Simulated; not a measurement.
# Timings for GaO3: PBE, CCSD(T) and more

GaO3 has 4 atoms, and is taken here as neutral and with spin multiplicity 2. A run at the CCSD(T)/def2-TZVPP level (141 basis functions) needed 73 s, on 4 threads of an Arm Neoverse V2, building on an earlier run. Every run below took under five minutes.

Neighbour distances: Ga–O 1.65 to 1.93 Å, O–O 1.37 Å. Single points, computed with an electronic-structure code. Settings: unrestricted; no search from other starts. Each run used 4 threads of an Arm Neoverse V2.

| Method | Basis | Energy (hartree) | Correlation energy (hartree) | Dipole (D) | Wall time | Notes |
| --- | --- | --- | --- | --- | --- | --- |
| BLYP-D4 | def2-TZVP (141 functions) | −2150.55085 | – | – | 4.6 s | started from an earlier run |
| PBE-D4 | def2-TZVP (141 functions) | −2149.97663 | – | – | 8.0 s | started from an earlier run |
| r²SCAN-D4 | def2-TZVP (141 functions) | −2150.36186 | – | 2.94 | 3.9 s | started from an earlier run; also forces |
| HF | 6-31G (54 functions) | −2147.23511 | – | – | 0.71 s |  |
| BHLYP-D4 | def2-TZVP (141 functions) | −2150.31826 | – | – | 5.5 s | started from an earlier run |
| PBE0-D4 | def2-TZVP (141 functions) | −2149.98027 | – | – | 2.4 s | started from an earlier run |
| ωB97X-V | def2-TZVP (141 functions) | −2150.20937 | – | – | 13 s | started from an earlier run |
| PBE-QIDH | def2-TZVP (141 functions) | −2149.60298 | – | – | 4.1 s | 12 frozen orbitals; started from an earlier run |
| MP2 | def2-TZVP (141 functions) | −2148.68411 | −0.93189 | – | 2.2 s | 12 frozen orbitals; started from an earlier run |
| RPA@PBE | def2-TZVP (141 functions) | −2149.05414 | −1.38834 | – | 5.5 s | 12 frozen orbitals; started from an earlier run |
| CCSD(T) | def2-TZVPP (141 functions) | −2148.70776 | −0.95555 | – | 73 s | 12 frozen orbitals; started from an earlier run |

No ratio to PBE-D4/def2-TZVP is drawn for the higher levels, because of different settings or a start from an earlier run.

The CCSD(T)/def2-TZVPP run was launched with `dft run in.yaml --threads 4 --pin off --events-out ev --progress --plain --max-ram 3916MiB`.

Each time is the wall time of a single run on a host shared with other jobs, which makes it rough. The times of the program are those of a development build of December 2026. The results hold for the settings shown, and need not be converged.
